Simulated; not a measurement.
# What HF and r²SCAN cost for C4H5ClO

C4H5ClO (SMILES ClC=CC1CO1) has 11 atoms, and is taken here as neutral and with spin multiplicity 1. A run at the r²SCAN-D4/def2-SVP level (113 basis functions) finished in 1.9 s, on 2 threads of an Arm Neoverse V2. Every run below took under ten seconds.

Neighbour distances: C–Cl 1.71 Å, C–O 1.39 to 1.40 Å, C–C 1.32 to 1.47 Å, C–H 1.08 to 1.09 Å. Single points, computed with an electronic-structure code. Each run used 2 threads of an Arm Neoverse V2.

| Method | Basis | Energy (hartree) | Wall time | Notes |
| --- | --- | --- | --- | --- |
| r²SCAN-D4 | def2-SVP (113 functions) | −690.30835 | 1.9 s | no search from other starts |
| HF | STO-3G (39 functions) | −680.86743 | 0.14 s |  |

No ratio is drawn from the two times, since the runs differ in settings.

The r²SCAN-D4/def2-SVP run was launched with `dft run input.yaml --threads 2 --pin off --max-ram 4350MiB --events-out events.jsonl --progress --plain --runs-dir runs`.

Times are wall-clock times, each measured once on a host shared with other jobs, which makes it rough. The times of the program are those of a development build of December 2026. Unless noted, its times include a search for a lower state from other starts. Results belong to these settings; their convergence is not shown here.
